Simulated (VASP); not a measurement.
Timings for YbSi: LDA, r²SCAN and more

The system is a crystal of composition YbSi. A run at the r²SCAN level (4 atoms, 7×7×7 k mesh) took 3.3 h in VASP, with 1 MPI rank on an AMD EPYC (Zen 5).

Cell: 4 atoms, space group Cmcm, edges of 5.774, 5.774 and 3.882 Å, angles of 90°, 90° and 133.7°, 23.40 Å³ per atom. Single points with forces, stress and populations, run with VASP 6.6.1. Settings: a 7×7×7 k mesh; spin-polarised.

Method  Basis                 Gap (eV)  Pressure (GPa)  Largest force (eV/Å)  Wall time  Hardware
LDA     PAW (Si, Yb), 600 eV  none      −9.4            0.333                 42 min     1 MPI rank, AMD EPYC (Zen 5)
PBEsol  PAW (Si, Yb), 600 eV  none      −4.9            0.352                 50 min     1 MPI rank, Intel Xeon
r²SCAN  PAW (Si, Yb), 800 eV  none      −4.0            0.302                 3.3 h      1 MPI rank, AMD EPYC (Zen 5)

No ratio to LDA is drawn for r²SCAN, since the runs differ in settings. The time of r²SCAN includes a first step with PBE, which took 1.7 h.

Each step of the r²SCAN run was launched with:
    mpirun -np 1 vasp_std > vasp.out

Times are wall-clock times, each measured once on a host shared with other jobs, which makes it rough. Results belong to these settings; their convergence is not shown here.
